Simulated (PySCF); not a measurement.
What ωB97X-D and PBE0 cost for C7H14Ge

C7H14Ge (SMILES C=CCC1C[CH2][GeH2][CH2]1) has 22 atoms, and is taken here as neutral and with spin multiplicity 1. An NMR calculation at the PBE0/pcSseg-1 level (230 basis functions) needed 53 s in PySCF, on 1 thread of an Arm Neoverse V1. Every run below took under five minutes.

Neighbour distances: Ge–C 1.97 Å, C–C 1.33 to 1.54 Å, Ge–H 1.54 Å, C–H 1.09 to 1.11 Å. NMR calculations, computed with PySCF 2.14.0 (with in-house routines). Settings: pcSseg-1 (230 functions); density fitting. Hardware for each run: 1 thread of an Arm Neoverse V1.

Method   Mean C shielding (ppm)  Mean H shielding (ppm)  HOMO–LUMO gap (eV)  Wall time  Notes
PBE0     123.2                   28.66                   7.71                53 s       also field gradients
ωB97X-D  123.8                   28.82                   11.39               79 s

No cost ratio is given, since the runs differ in settings.

Each time is the wall time of a single run on a shared host, where other jobs can slow it. The results hold for the settings shown, and need not be converged.
